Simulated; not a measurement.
# What PBE and r²SCAN cost for LaY2N3

The system is a crystal of composition LaY2N3. A run at the r²SCAN level (6 atoms, 10×10×10 k mesh) needed 26 s, on 2 threads of an Arm Neoverse V2. Every run below took under a minute.

Cell: 6 atoms, space group I4/mmm, edges of 7.981 Å, angles of 154.1°, 154.1° and 36.9°, 16.10 Å³ per atom. Single points with forces, stress and bands on a path, run with an electronic-structure code. Settings: a 10×10×10 k mesh; no spin polarisation. Each one ran with 2 threads of an Arm Neoverse V2.

| Method | Basis | Gap (eV) | Pressure (GPa) | Largest force (eV/Å) | Wall time |
| --- | --- | --- | --- | --- | --- |
| PBE | PAW, 420 eV | none | 0.6 | 0.056 | 8.8 s |
| r²SCAN | PAW, 500 eV | none | 0.0 | 0.000 | 26 s |

No ratio is drawn from the two times, since the runs differ in settings.

The r²SCAN run was launched with `dft run input.yaml --threads 2 --pin off --max-ram 3686MiB --backend cpu --events-out ev --progress --plain --runs-dir out`.

Times are wall-clock times, each measured once on a host shared with other jobs, which makes it rough. The program was a development build of December 2026, and later builds may differ in speed. The results hold for the settings shown, and need not be converged.
